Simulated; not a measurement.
# BeSbH3O: results and run times by method

BeSbH3O (SMILES [BeH-]1[OH+][SbH]1) has 6 atoms, and is taken here as neutral and with spin multiplicity 1. A run at the CCSD(T)/def2-TZVPP level (142 basis functions) finished in 31 s, on 2 threads of an Arm Neoverse V1. Every run below took under a minute.

Neighbour distances include: Sb–O 2.16 Å, Be–Sb 2.44 Å, Be–O 1.54 Å, Sb–H 1.72 Å. Single points, run with an electronic-structure code. Settings: core potential. Each run used 2 threads of an Arm Neoverse V1.
- PBE0 (def2-TZVPD, 145 functions; also forces): 2.9 s; energy −331.97022 hartree, HOMO–LUMO gap 3.70 eV, dipole 2.15 D
- CCSD(T) (def2-TZVPP, 142 functions; 5 frozen orbitals): 31 s; energy −331.25788 hartree, correlation energy −0.70065 hartree

No cost ratio is given, since the runs differ in settings.

Another geometry was used too. Neighbour distances include: Sb–O 2.39 Å, Be–Sb 2.47 Å, Be–O 1.45 Å, Sb–H 1.75 Å. Single point, run with an electronic-structure code. Settings: def2-SVP (64 functions); no search from other starts; core potential. r²SCAN-D4 took 1.1 s on 2 threads of an Arm Neoverse V1. Result: energy −331.98503 hartree.

The CCSD(T)/def2-TZVPP run was launched with `dft run input.yaml --threads 2 --pin off --max-ram 4350MiB --events-out events.jsonl --progress --plain --runs-dir runs`.

Each time is the wall time of a single run on a host shared with other jobs, which makes it rough. The times of the program are those of a development build of December 2026. Unless noted, its times include a search for a lower state from other starts. Results belong to these settings; their convergence is not shown here.
